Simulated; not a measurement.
# What B97M-V and r²SCAN0 cost for C2HF2In

C2HF2In has 6 atoms, and is taken here as neutral and with spin multiplicity 3, which need not be its ground state. A run at the r²SCAN0-D3(BJ)-ATM/def2-SVPD level (126 basis functions) needed 26 s, on 2 threads of an Arm Neoverse V1. Every run below took under five minutes.

Neighbour distances: In–F 2.02 Å, C–F 1.27 Å, C–C 1.20 Å, C–H 1.07 Å. No bond of normal length joins C2HF and InF, which come within 2.15 Å. Single point with forces, computed with an electronic-structure code. Settings: def2-SVPD (126 functions); unrestricted; core potential. r²SCAN0-D3(BJ)-ATM took 26 s on 2 threads of an Arm Neoverse V1. Result: energy −466.11868 hartree, dipole 2.56 D.

Another geometry was used too. Neighbour distances: C–F 1.59 Å, C–C 1.49 Å. No bond of normal length joins C2F, In, F and H, which come within 1.34 Å. The geometry need not be a minimum. Single point with forces, computed with an electronic-structure code. Settings: x2c-TZVPPall (198 functions); unrestricted. B97M-V took 97 s on 2 threads of an Arm Neoverse V1. Result: energy −6156.45902 hartree, dipole 4.52 D.

The r²SCAN0-D3(BJ)-ATM/def2-SVPD run was launched with `dft run in.yaml --threads 2 --pin off --events-out ev --progress --plain --max-ram 4352MiB`.

Times are wall-clock times, each measured once on a host shared with other jobs, which makes it rough. The times of the program are those of a development build of December 2026. Unless noted, its times include a search for a lower state from other starts. The results hold for the settings shown, and need not be converged.
